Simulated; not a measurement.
The cost of calculations on Ti2H2

Ti2H2 has 4 atoms, and is taken here as neutral and with spin multiplicity 1. A run at the RPA@PBE/def2-TZVP level (102 basis functions) took 4.2 s, on 4 threads of an Arm Neoverse V1, building on an earlier run. Every run below took under ten seconds.

Neighbour distances: Ti–Ti 1.89 Å, Ti–H 1.74 Å. Single points, run with an electronic-structure code. Hardware for each run: 4 threads of an Arm Neoverse V1.

Method     Basis                      Energy (hartree)  Correlation energy (hartree)  HOMO–LUMO gap (eV)  Wall time  Notes
PBE-D4     def2-TZVP (102 functions)  −1699.52300       –                             0.72                0.96 s     no search from other starts; started from an earlier run
revPBE-D4  def2-TZVP (102 functions)  −1699.77769       –                             0.70                1.2 s      no search from other starts; started from an earlier run
r²SCAN-D4  def2-TZVP (102 functions)  −1699.87975       –                             0.87                2.9 s      no search from other starts; started from an earlier run
HF         STO-3G (38 functions)      −1680.37016       –                             11.40               0.61 s     no search from other starts
HSE06-D4   def2-TZVP (102 functions)  −1699.51637       –                             2.19                1.4 s      no search from other starts; started from an earlier run
PBE0-D4    def2-TZVP (102 functions)  −1699.53269       –                             2.97                2.3 s      started from an earlier run; also forces
ωB97M-V    def2-TZVP (102 functions)  −1699.80926       –                             7.39                7.5 s      no search from other starts; started from an earlier run
PBE-QIDH   def2-TZVP (102 functions)  −1699.28253       –                             –                   2.2 s      10 frozen orbitals; no search from other starts; started from an earlier run
MP2        def2-TZVP (102 functions)  −1698.58383       −0.85719                      –                   1.2 s      10 frozen orbitals; no search from other starts; started from an earlier run
RPA@PBE    def2-TZVP (102 functions)  −1698.85279       −1.19014                      –                   4.2 s      10 frozen orbitals; no search from other starts; started from an earlier run

No ratio to PBE-D4/def2-TZVP is drawn for the higher levels, because of different settings or a start from an earlier run.

The RPA@PBE/def2-TZVP run was launched with:
    dft run in.yaml --threads 4 --pin off --events-out ev --progress --plain --max-ram 3916MiB

Each time is the wall time of a single run on a host shared with other jobs, which makes it rough. The program was a development build of December 2026, and later builds may differ in speed. Unless noted, its times include a search for a lower state from other starts. Results belong to these settings; their convergence is not shown here.
